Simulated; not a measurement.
# C3H6ClFO: results and run times by method

C3H6ClFO (SMILES COC(C)(F)Cl) has 12 atoms, and is taken here as neutral and with spin multiplicity 3, which need not be its ground state. A run at the RPA@HF/pcseg-2 level (268 basis functions) took 2.4 min, on 4 threads of an Intel Xeon at 2.5 GHz. Every run below took under five minutes.

Neighbour distances include: C–Cl 1.78 Å, C–F 1.37 Å, C–O 1.36 to 1.42 Å, C–C 1.51 Å. Single points, run with an electronic-structure code. Settings: unrestricted. Each run used 4 threads of an Intel Xeon at 2.5 GHz.

| Method | Basis | Energy (hartree) | Correlation energy (hartree) | Wall time | Notes |
| --- | --- | --- | --- | --- | --- |
| B97M-V | aug-cc-pVDZ (196 functions) | −752.80902 | – | 4.6 min |  |
| RPA@HF | pcseg-2 (268 functions) | −752.12153 | −1.35715 | 2.4 min | 10 frozen orbitals |

No cost ratio is given, since the runs differ in settings.

The RPA@HF/pcseg-2 run was launched with `dft run in.yaml --threads 4 --pin off --events-out ev --progress --plain --max-ram 10444MiB`.

Each time is the wall time of a single run on a host shared with other jobs, which makes it rough. The program was a development build of December 2026, and later builds may differ in speed. Unless noted, its times include a search for a lower state from other starts. The results hold for the settings shown, and need not be converged.
